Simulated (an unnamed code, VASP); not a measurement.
# What r²SCAN cost for CaTa2N4

The system is a crystal of composition CaTa2N4. A relaxation of cell and atoms at the r²SCAN+rVV10 level (7 atoms, 6×6×6 k mesh) took 1.9 h in VASP, with 1 MPI rank on an AMD EPYC (Zen 5).

Starting cell: 7 atoms, space group I-4, edges of 5.715 Å, angles of 124.6°, 124.6° and 82.2°, 17.37 Å³ per atom. Relaxation of cell and atoms, computed with VASP 6.6.1. Settings: plane waves to 660 eV with PAW (Ca_sv, N, Ta_pv); a 6×6×6 k mesh; no spin polarisation. r²SCAN+rVV10 took 1.9 h with 1 MPI rank on an AMD EPYC (Zen 5). Result: relaxed volume 17.53 Å³/atom, gap 3.23 eV.

The time of r²SCAN+rVV10 includes a first relaxation with PBE, which took 21 min.

Starting cell: 7 atoms, space group P1, edges of 5.708, 5.721 and 5.743 Å, angles of 125.5°, 124.4° and 81.3°, 17.38 Å³ per atom. Relaxation of cell and atoms, computed with the unnamed code. Further output: fields on a grid. Settings: plane waves to 420 eV with PAW; a 6×6×6 k mesh; no spin polarisation; PBEsol. Result: relaxed volume 17.37 Å³/atom, gap 2.83 eV.

Each step of the r²SCAN+rVV10 run was launched with `mpirun -np 1 vasp_std > vasp.out`.

Times are wall-clock times, each measured once on a host shared with other jobs, which makes it rough. Gaps are read on the k mesh, which can miss the band edges. The results hold for the settings shown, and need not be converged.
